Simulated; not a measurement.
# What PBE and MP2 cost for LiB8

LiB8 has 9 atoms, and is taken here with a charge of +1 and with spin multiplicity 1. A run at the MP2/def2-TZVP level (262 basis functions) finished in 18 s, on 4 threads of an Arm Neoverse N1, building on an earlier run.

Neighbour distances: B–B 1.53 to 1.78 Å, Li–B 2.34 to 2.44 Å. Single points, computed with an electronic-structure code. Settings: def2-TZVP (262 functions); no search from other starts; started from an earlier run. Each run used 4 threads of an Arm Neoverse N1.

| Method | Energy (hartree) | Correlation energy (hartree) | HOMO–LUMO gap (eV) | Wall time | Notes |
| --- | --- | --- | --- | --- | --- |
| PBE-D4 | −205.55820 | – | 1.31 | 5.5 s | also forces |
| revPBE-D4 | −205.86967 | – | 1.30 | 4.6 s |  |
| r²SCAN-D4 | −205.74693 | – | 1.44 | 9.5 s |  |
| LC-ωPBE | −205.59219 | – | 6.63 | 7.0 s |  |
| PBE0-D4 | −205.57582 | – | 2.67 | 6.5 s |  |
| PBE-QIDH | −205.51607 | – | – | 13 s | 8 frozen orbitals |
| MP2 | −205.21535 | −0.81183 | – | 18 s | 8 frozen orbitals |

No ratio to PBE-D4 is drawn for the higher levels, since the runs differ in settings.

The MP2 run was launched with `dft run in.yaml --threads 4 --pin off --events-out ev --progress --plain --max-ram 4787MiB`.

Each time is the wall time of a single run on a host shared with other jobs, which makes it rough. The times of the program are those of a development build of December 2026. Results belong to these settings; their convergence is not shown here.
